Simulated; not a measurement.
# The cost of calculations on C2H7GaSi

C2H7GaSi has 11 atoms, and is taken here with a charge of +1 and with spin multiplicity 2. A run at the LC-ωPBE/ANO-RCC-VTZP level (235 basis functions) needed 22 s, on 4 threads of an Intel Xeon Platinum 8488C (Sapphire Rapids). Every run below took under a minute.

Neighbour distances include: Ga–C 1.96 Å, Si–C 1.86 Å, C–C 1.34 Å, Ga–H 1.57 Å. Single points, run with an electronic-structure code. Settings: unrestricted. Each run used 4 threads of an Intel Xeon Platinum 8488C (Sapphire Rapids).

| Method | Basis | Energy (hartree) | Wall time | Notes |
| --- | --- | --- | --- | --- |
| BHLYP | def2-mTZVPP (136 functions) | −2294.31596 | 4.7 s |  |
| LC-ωPBE | ANO-RCC-VTZP (235 functions) | −2313.70275 | 22 s | scalar-relativistic; also forces |

No ratio is drawn from the two times, since the runs differ in settings.

The LC-ωPBE/ANO-RCC-VTZP run was launched with `dft run in.yaml --threads 4 --pin off --events-out ev --progress --plain --max-ram 10444MiB`.

Times are wall-clock times, each measured once on a shared host, where other jobs can slow it. The times of the program are those of a development build of December 2026. Unless noted, its times include a search for a lower state from other starts. The results hold for the settings shown, and need not be converged.
